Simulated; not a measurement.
# What PBE and G₀W₀@PBE cost for NaSbO2

The system is a crystal of composition NaSbO2. A run at the G₀W₀@PBE level (4 atoms, 4×4×4 k mesh) finished in 8.1 min, on 2 threads of an Arm Neoverse V1. Every run below took under ten minutes.

Cell: 4 atoms, space group R-3m, edges of 5.917 Å, angles of 33.7°, 14.24 Å³ per atom. Single points, run with an electronic-structure code. Settings: no spin polarisation.

| Method | Basis | k mesh | Gap (eV) | Pressure (GPa) | Largest force (eV/Å) | Wall time | Hardware | Notes |
| --- | --- | --- | --- | --- | --- | --- | --- | --- |
| PBE | PAW, 420 eV | 6×6×6 | 0.25 | 3.3 | 0.146 | 0.74 s | 4 threads, Arm Neoverse V1 | also forces and stress |
| r²SCAN | PAW, 500 eV | 6×6×6 | 0.43 | – | – | 18 s | 4 threads, Arm Neoverse N1 | also bands on a path and Wannier functions |
| HSE06 | PAW, 420 eV | 4×4×4 | 1.08 | −0.8 | 0.244 | 15 s | 4 threads, Arm Neoverse V1 | also forces and stress |
| HSE06 | PAW, 420 eV | 6×6×6 | 1.02 | −0.8 | 0.254 | 2.6 min | 4 threads, Arm Neoverse N1 | also forces, stress and bands on a path |
| G₀W₀@HSE06 | PAW, 420 eV | 4×4×4 | 1.33 | – | – | 3.8 min | 2 threads, Arm Neoverse V1 | 214 empty bands; screening to 140 eV; contour deformation |
| G₀W₀@LDA | PAW, 420 eV | 4×4×4 | 0.98 | – | – | 2.1 min | 2 threads, Arm Neoverse V1 | 214 empty bands; screening to 140 eV; contour deformation |
| G₀W₀@PBE | PAW, 420 eV | 4×4×4 | 0.98 | – | – | 8.1 min | 2 threads, Arm Neoverse V1 | 393 empty bands; screening to 210 eV; contour deformation |

No ratio to PBE is drawn for the higher levels, since the runs differ in hardware or settings. The gap is 0.77 eV wider with HSE06 (6×6×6 mesh) than with PBE. The 1.33 eV of G₀W₀@HSE06 is a quasiparticle gap; its starting point has 1.08 eV.

The G₀W₀@PBE run was launched with `dft run input.yaml --threads 2 --pin off --max-ram 3686MiB --backend cpu --events-out ev --progress --plain --runs-dir out`.

Times are wall-clock times, each measured once on a host shared with other jobs, which makes it rough. The times of the program are those of a development build of December 2026. Gaps are read on the k mesh, which can miss the band edges. Results belong to these settings; their convergence is not shown here.
